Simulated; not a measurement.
# Timings for In4P4: PBE, PBE0 and more

In4P4 has 8 atoms, and is taken here as neutral and with spin multiplicity 3, which need not be its ground state. A run at the PBE0-D4/def2-SVP level (176 basis functions) finished in 17 s, on 4 threads of an Intel Xeon Platinum 8259CL (Cascade Lake). Every run below took under a minute.

Neighbour distances: In–P 2.72 to 3.10 Å, P–P 2.23 to 2.28 Å. Single points, run with an electronic-structure code. Settings: def2-SVP (176 functions); unrestricted; no search from other starts; core potential. Each one ran with 4 threads of an Intel Xeon Platinum 8259CL (Cascade Lake).
- PBE-D4 (started from an earlier run): 8.0 s; energy −2125.11614 hartree
- r²SCAN-D4 (started from an earlier run): 19 s; energy −2125.87161 hartree
- PBE0-D4: 17 s; energy −2125.19367 hartree

No ratio to PBE-D4 is drawn for r²SCAN-D4 or PBE0-D4, because of different settings or a start from an earlier run.

The PBE0-D4 run was launched with `dft run in.yaml --threads 4 --pin off --events-out ev --progress --plain --max-ram 4787MiB`.

Each time is the wall time of a single run on a shared host, where other jobs can slow it. The times of the program are those of a development build of December 2026. The results hold for the settings shown, and need not be converged.
